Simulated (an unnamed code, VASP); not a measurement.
# How long does G₀W₀@PBE take for TiO2?

The system is a crystal of composition TiO2. A run at the G₀W₀@PBE level (6 atoms, 6×6×6 k mesh) needed 74 s in the unnamed code, on one NVIDIA H100 GPU and 2 threads of an AMD EPYC 7R13 (Zen 3).

Cell: 6 atoms, space group I4_1/amd, edges of 5.458 Å, angles of 139.4°, 139.4° and 58.7°, 11.35 Å³ per atom. Single points, computed with the unnamed code. Settings: no spin polarisation.

| Method | Basis | k mesh | Gap (eV) | Pressure (GPa) | Largest force (eV/Å) | Wall time | Hardware | Notes |
| --- | --- | --- | --- | --- | --- | --- | --- | --- |
| PBE | PAW, 420 eV | 6×6×6 | 2.17 | 5.2 | 0.101 | 3.8 s | 1 thread, Arm Neoverse V1 | also forces and stress |
| PBEsol | PAW (an earlier set), 420 eV | 6×6×6 | 2.12 | −1.0 | 0.011 | 6.6 s | 2 threads, Intel Xeon at 2.3 GHz | also forces, stress, populations and field gradients |
| r²SCAN | PAW, 500 eV | 6×6×6 | 2.55 | 0.5 | 0.009 | 6.2 s | 2 threads, Arm Neoverse V1 | also forces and stress |
| HF | PAW, 420 eV | 6×6×6 | 12.80 | −2.0 | 0.352 | 86 s | 2 threads, Arm Neoverse V2 | also forces and stress |
| B3LYP | PAW, 420 eV | 6×6×6 | 3.92 | 2.9 | 0.047 | 71 s | 2 threads, Arm Neoverse V1 | also forces and stress |
| HSE06 | PAW (an earlier set), 420 eV | 6×6×6 | 3.67 | −2.0 | 0.159 | 1.7 min | 2 threads, Intel Xeon at 2.3 GHz | also forces, stress, populations and field gradients |
| HSE06 | PAW, 420 eV | 8×8×8 | 3.66 | −2.1 | 0.157 | 6.1 min | 1 × NVIDIA H100 + 2 threads, AMD EPYC 7R13 (Zen 3) | also forces, stress and bands on a path |
| PBE0 | PAW, 420 eV | 6×6×6 | 4.41 | −2.2 | 0.158 | 70 s | 2 threads, Arm Neoverse V2 | also forces and stress |
| G₀W₀@HSE06 | PAW, 420 eV | 6×6×6 | 3.99 | – | – | 1.8 min | 1 × NVIDIA H100 + 2 threads, AMD EPYC 7R13 (Zen 3) | 154 empty bands; screening to 100 eV; contour deformation |
| G₀W₀@PBE | PAW, 420 eV | 6×6×6 | 3.63 | – | – | 74 s | 1 × NVIDIA H100 + 2 threads, AMD EPYC 7R13 (Zen 3) | 342 empty bands; screening to 170 eV; contour deformation |

No ratio to PBE is drawn for the higher levels, since the runs differ in hardware and settings. The gap is 1.75 eV wider with B3LYP than with PBE. The 3.99 eV of G₀W₀@HSE06 is a quasiparticle gap; its starting point has 3.66 eV.

The starting cell is the same as above. Relaxations of cell and atoms, computed with VASP 6.6.1. Settings: plane waves to 600 eV with PAW (O, Ti_sv); a 10×10×10 k mesh; no spin polarisation.

| Method | Relaxed volume (Å³/atom) | Gap (eV) | Hardware |
| --- | --- | --- | --- |
| PBE | 11.69 | 2.11 | 2 MPI ranks, Intel Xeon Platinum 8488C (Sapphire Rapids) |
| r²SCAN | 11.44 | 2.54 | 2 MPI ranks, Intel Xeon Platinum 8488C (Sapphire Rapids) |
| r²SCAN+rVV10 | 11.36 | 2.53 | 1 × NVIDIA H100 + 1 MPI rank, AMD EPYC 7R13 (Zen 3) |

No ratio to PBE is drawn for r²SCAN or r²SCAN+rVV10, because of different hardware or settings or possibly different numbers of steps. The cell relaxes to 11.44 Å³ per atom with r²SCAN, against 11.69 with PBE.

The r²SCAN+rVV10 run was launched with `mpirun -np 1 vasp_std > vasp.out`.

Each time is the wall time of a single run on a shared host, where other jobs can slow it. Other jobs may have used the GPU too. The times of the unnamed code are those of a development build of December 2026. Gaps are read on the k mesh, which can miss the band edges. The results hold for the settings shown, and need not be converged.
